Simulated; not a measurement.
Timings for C4H9F3NNb: revPBE, ωB97X-V and more

C4H9F3NNb has 18 atoms, and is taken here with a charge of −1 and with spin multiplicity 2. A run at the ωB97X-V/x2c-TZVPPall level (453 basis functions) finished in 59 s, on one NVIDIA H100 GPU and 4 threads of an AMD EPYC 7R13 (Zen 3). Every run below took under five minutes.

Neighbour distances include: Nb–F 1.87 Å, Nb–N 1.73 Å, C–N 1.44 Å, C–C 1.53 Å. Single points, computed with an electronic-structure code. Settings: unrestricted.

Method         Basis                         Energy (hartree)  Wall time  Hardware                                            Notes
revPBE-D3(BJ)  x2c-TZVPPall (453 functions)  −4332.17175       26 s       1 × NVIDIA H100 + 4 threads, AMD EPYC 7R13 (Zen 3)  also forces
LC-ωPBE        def2-mTZVP (212 functions)    −569.22939        81 s       4 threads, AMD EPYC 7R13 (Zen 3)                    core potential
ωB97X-V        x2c-TZVPPall (453 functions)  −4332.00579       59 s       1 × NVIDIA H100 + 4 threads, AMD EPYC 7R13 (Zen 3)  also forces

No ratio to revPBE-D3(BJ)/x2c-TZVPPall is drawn for LC-ωPBE/def2-mTZVP or ωB97X-V/x2c-TZVPPall, since the runs differ in hardware or settings.

The ωB97X-V/x2c-TZVPPall run was launched with:
    dft run in.yaml --threads 4 --pin off --events-out ev --progress --plain --max-ram 41984MiB --backend cuda --devices 0, --max-vram 37GiB

Times are wall-clock times, each measured once on a shared host, where other jobs can slow it. Other jobs may have used the GPU too. The times of the program are those of a development build of December 2026. Unless noted, its times include a search for a lower state from other starts. The results hold for the settings shown, and need not be converged.
